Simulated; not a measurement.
# How long does HSE06 take for CaZn31S32?

The system is a supercell of composition CaZn31S32. A run at the HSE06 level (64 atoms, 1×1×1 shifted k mesh) needed 21 s, on one NVIDIA GB200 GPU and 8 threads of an Arm Neoverse V2. Every run below took under a minute.

Cell: 64 atoms, edges of 10.713 Å, angles of 90°, 19.21 Å³ per atom. Single point with forces, populations and analysis of states, computed with an electronic-structure code. Settings: plane waves to 420 eV with PAW; a 1×1×1 shifted k mesh; no spin polarisation; symmetry off. HSE06 took 21 s on one NVIDIA GB200 GPU and 8 threads of an Arm Neoverse V2. Result: gap 4.47 eV, largest force 0.085 eV/Å.

Starting cell: 64 atoms, edges of 10.713 Å, angles of 90°, 19.21 Å³ per atom. Its atoms' positions may differ from those above. Relaxation of the atoms, computed with an electronic-structure code. Further output: populations. Settings: plane waves to 420 eV with PAW; a 1×1×1 shifted k mesh; no spin polarisation; symmetry off. PBEsol took 3.5 s on one NVIDIA GB200 GPU and 8 threads of an Arm Neoverse V2. Result: gap 3.10 eV.

The HSE06 run was launched with `dft run in.yaml --threads 8 --pin off --max-ram 118750MiB --runs-dir r --events-out ev --progress --plain --backend cuda --devices 0, --max-vram 170GiB`.

Times are wall-clock times, each measured once on a host shared with other jobs, which makes it rough. Other jobs may have used the GPU too. The program was a development build of December 2026, and later builds may differ in speed. Gaps lie between the cell's highest filled and lowest empty level on the k mesh. Results belong to these settings; their convergence is not shown here.
